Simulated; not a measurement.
Timings for C2H6ClFSi: LDA, CCSD(T) and more

C2H6ClFSi (SMILES C[Si](C)(F)Cl) has 11 atoms, and is taken here as neutral and with spin multiplicity 1. A run at the CCSD(T)/def2-TZVPP level (261 basis functions) took 2.8 min, on 4 threads of an Arm Neoverse V2. Every run below took under five minutes.

Neighbour distances: Si–Cl 2.06 Å, Si–F 1.60 Å, Si–C 1.85 Å, C–H 1.09 Å. Single points, computed with an electronic-structure code. Each one ran with 4 threads of an Arm Neoverse V2.

Method     Basis                       Energy (hartree)  Correlation energy (hartree)  HOMO–LUMO gap (eV)  Dipole (D)  Wall time  Notes
LDA        def2-TZVPP (261 functions)  −925.57041        –                             7.48                –           1.2 s
revPBE-D4  def2-TZVPP (261 functions)  −929.43122        –                             7.52                –           2.0 s
B97M-V     def2-TZVPP (261 functions)  −929.39444        –                             8.08                –           9.0 s
r²SCAN-D4  def2-TZVPP (261 functions)  −929.47469        –                             8.56                2.37        4.8 s      also forces
BHLYP-D4   def2-TZVPP (261 functions)  −929.54409        –                             11.49               –           3.1 s
HSE06-D4   def2-TZVPP (261 functions)  −929.13258        –                             8.89                –           3.3 s
PBE0-D4    def2-TZVPP (261 functions)  −929.15658        –                             9.66                –           3.1 s
B2PLYP     def2-TZVPP (261 functions)  −929.23830        –                             –                   –           5.5 s      13 frozen orbitals
MP2        def2-QZVPP (491 functions)  −928.38169        −0.98913                      –                   –           20 s       13 frozen orbitals
RPA@PBE    def2-TZVPP (261 functions)  −928.79699        −1.49238                      –                   –           5.0 s      13 frozen orbitals
CCSD(T)    def2-TZVPP (261 functions)  −928.35854        −0.99656                      –                   –           2.8 min    13 frozen orbitals

At the same numerical settings on the same kind of machine, B2PLYP/def2-TZVPP took about 4.4 times as long as LDA/def2-TZVPP, RPA@PBE/def2-TZVPP about 4.0 times and CCSD(T)/def2-TZVPP about 130 times. No ratio to LDA/def2-TZVPP is drawn for r²SCAN-D4/def2-TZVPP or MP2/def2-QZVPP, since the runs differ in settings.

The CCSD(T)/def2-TZVPP run was launched with:
    dft run in.yaml --threads 4 --pin off --events-out ev --progress --plain --max-ram 10444MiB

Times are wall-clock times, each measured once on a shared host, where other jobs can slow it. The program was a development build of December 2026, and later builds may differ in speed. Unless noted, its times include a search for a lower state from other starts. Results belong to these settings; their convergence is not shown here.
